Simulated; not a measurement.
# The cost of calculations on C70H6

The system is a slab of composition C70H6. A run at the r²SCAN level (76 atoms, 3×3×1 k mesh) finished in 32 s, on 8 threads of an Intel Xeon Platinum 8488C (Sapphire Rapids).

Cell: 76 atoms, edges of 9.840, 9.840 and 21.350 Å, angles of 90°, 90° and 120°. Single points with forces, computed with an electronic-structure code. Settings: a 3×3×1 k mesh; no spin polarisation. Each run used 8 threads of an Intel Xeon Platinum 8488C (Sapphire Rapids).

| Method | Basis | Gap (eV) | Largest force (eV/Å) | Wall time |
| --- | --- | --- | --- | --- |
| LDA | PAW, 420 eV | none | 0.618 | 15 s |
| PBE | PAW, 420 eV | none | 0.070 | 15 s |
| r²SCAN | PAW, 500 eV | none | 0.245 | 32 s |

No ratio to PBE is drawn for r²SCAN, since the runs differ in settings.

The r²SCAN run was launched with `dft run input.yaml --threads 8 --pin off --max-ram 24576MiB --backend cpu --events-out ev --progress --plain --runs-dir out`.

Each time is the wall time of a single run on a host shared with other jobs, which makes it rough. The program was a development build of December 2026, and later builds may differ in speed. Results belong to these settings; their convergence is not shown here.
